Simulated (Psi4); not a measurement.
# The cost of calculations on CF3S

CF3S (SMILES FC(F)(F)[S]) has 5 atoms, and is taken here as neutral and with spin multiplicity 4, which need not be its ground state. A run at the MP3/def2-SVPD level (116 basis functions) needed 12 s in Psi4, on 1 thread of an Intel Xeon Platinum 8488C (Sapphire Rapids). Every run below took under a minute.

Neighbour distances: C–S 1.80 Å, C–F 1.33 Å. Single points, computed with Psi4 1.11. Settings: unrestricted.

| Method | Basis | Energy (hartree) | Correlation energy (hartree) | Dipole (D) | Wall time | Hardware | Notes |
| --- | --- | --- | --- | --- | --- | --- | --- |
| B3LYP | 6-31G* (79 functions) | −735.54993 | – | 0.70 | 10 s | 1 thread, AMD EPYC 9R45 (Zen 5) | Cartesian functions |
| DSD-PBEP86 | def2-SVPD (116 functions) | −734.34981 | – | – | 29 s | 1 thread, Intel Xeon Platinum 8488C (Sapphire Rapids) | 9 frozen orbitals |
| MP3 | def2-SVPD (116 functions) | −733.93761 | −0.81567 | – | 12 s | 1 thread, Intel Xeon Platinum 8488C (Sapphire Rapids) | 9 frozen orbitals |

With matching settings and hardware, MP3/def2-SVPD took about 0.43 times as long as DSD-PBEP86/def2-SVPD. A ratio under one can come from fewer iterations or a quieter host.

The MP3/def2-SVPD run was launched with `python job.py`.

Each time is the wall time of a single run on a shared host, where other jobs can slow it. Results belong to these settings; their convergence is not shown here.
